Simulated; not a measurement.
# Al48N47: results and run times by method

The system is a supercell of composition Al48N47. A run at the HSE06 level (95 atoms, 1×1×1 shifted k mesh) took 42 s, on one NVIDIA GB300 GPU and 8 threads of an Arm Neoverse V2. Every run below took under a minute.

Cell: 95 atoms, edges of 9.341, 10.787 and 9.967 Å, angles of 90°, 10.57 Å³ per atom. Single points with forces, populations and analysis of states, run with an electronic-structure code. Settings: a 1×1×1 shifted k mesh; spin-polarised; symmetry off.
- LDA (plane waves to 420 eV with PAW): 5.2 s on one NVIDIA H100 GPU and 4 threads of an AMD EPYC 7R13 (Zen 3); gap 0.51 eV, largest force 0.177 eV/Å, net moment 1.00 μB
- PBE (plane waves to 420 eV with PAW): 5.7 s on one NVIDIA H100 GPU and 4 threads of an AMD EPYC 7R13 (Zen 3); gap 0.86 eV, largest force 0.098 eV/Å, net moment 1.00 μB
- r²SCAN (plane waves to 500 eV with PAW): 9.8 s on one NVIDIA H100 GPU and 4 threads of an AMD EPYC 7R13 (Zen 3); gap 1.38 eV, largest force 0.123 eV/Å, net moment 1.00 μB
- HSE06 (plane waves to 420 eV with PAW): 42 s on one NVIDIA GB300 GPU and 8 threads of an Arm Neoverse V2; gap 1.69 eV, largest force 0.180 eV/Å, net moment 1.00 μB
- PBE0 (plane waves to 420 eV with PAW): 50 s on one NVIDIA H100 GPU and 4 threads of an AMD EPYC 7R13 (Zen 3); gap 2.42 eV, largest force 0.185 eV/Å, net moment 1.00 μB

No ratio to PBE is drawn for r²SCAN, HSE06 or PBE0, because of different hardware or settings or searches for a lower state. The gap is 0.83 eV wider with HSE06 than with PBE.

The HSE06 run was launched with `dft run in.yaml --threads 8 --pin off --max-ram 118750MiB --runs-dir r --events-out ev --progress --plain --backend cuda --devices 0,`.

Each time is the wall time of a single run on a shared host, where other jobs can slow it. Other jobs may have used the GPU too. The program was a development build of December 2026, and later builds may differ in speed. With spin, its times can include a search for a lower state. Gaps lie between the cell's highest filled and lowest empty level on the k mesh. The results hold for the settings shown, and need not be converged.
